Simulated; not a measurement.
# Timings for C4H7F: LDA, CCSD(T) and more

C4H7F (SMILES C=C(F)CC) has 12 atoms, and is taken here as neutral and with spin multiplicity 1. A run at the CCSD(T)/def2-TZVPP level (253 basis functions) finished in 2.5 min, on 4 threads of an Arm Neoverse V1. Every run below took under five minutes.

Neighbour distances: C–F 1.35 Å, C–C 1.32 to 1.52 Å, C–H 1.08 to 1.10 Å. Single points, computed with an electronic-structure code. Each run used 4 threads of an Arm Neoverse V1.

| Method | Basis | Energy (hartree) | Correlation energy (hartree) | HOMO–LUMO gap (eV) | Dipole (D) | Wall time | Notes |
| --- | --- | --- | --- | --- | --- | --- | --- |
| LDA | def2-TZVPP (253 functions) | −254.44874 | – | 5.49 | – | 1.1 s |  |
| BLYP-D4 | def2-TZVPP (253 functions) | −256.49048 | – | 5.49 | – | 1.8 s |  |
| B97M-V | def2-TZVPP (253 functions) | −256.53428 | – | 6.08 | – | 8.0 s |  |
| r²SCAN-D4 | def2-TZVPP (253 functions) | −256.42677 | – | 6.02 | 1.49 | 4.0 s | also forces |
| HSE06-D4 | def2-TZVPP (253 functions) | −256.26660 | – | 6.98 | – | 2.6 s |  |
| LC-ωPBE | def2-TZVPP (253 functions) | −256.40884 | – | 12.82 | – | 2.2 s |  |
| PBE0-D4 | def2-TZVPP (253 functions) | −256.28079 | – | 7.76 | – | 2.3 s |  |
| B2PLYP | def2-TZVPP (253 functions) | −256.36285 | – | – | – | 4.4 s | 5 frozen orbitals |
| MP2 | def2-QZVPP (495 functions) | −256.06768 | −0.98657 | – | – | 33 s | 5 frozen orbitals |
| RPA@PBE | def2-TZVPP (253 functions) | −256.51067 | −1.49252 | – | – | 4.7 s | 5 frozen orbitals |
| CCSD(T) | def2-TZVPP (253 functions) | −256.06622 | −0.99659 | – | – | 2.5 min | 5 frozen orbitals |

At the same numerical settings on the same kind of machine, B2PLYP/def2-TZVPP took about 4.0 times as long as LDA/def2-TZVPP, RPA@PBE/def2-TZVPP about 4.3 times and CCSD(T)/def2-TZVPP about 140 times. No ratio to LDA/def2-TZVPP is drawn for r²SCAN-D4/def2-TZVPP or MP2/def2-QZVPP, since the runs differ in settings.

The CCSD(T)/def2-TZVPP run was launched with `dft run in.yaml --threads 4 --pin off --events-out ev --progress --plain --max-ram 10444MiB`.

Each time is the wall time of a single run on a shared host, where other jobs can slow it. The program was a development build of December 2026, and later builds may differ in speed. Unless noted, its times include a search for a lower state from other starts. The results hold for the settings shown, and need not be converged.
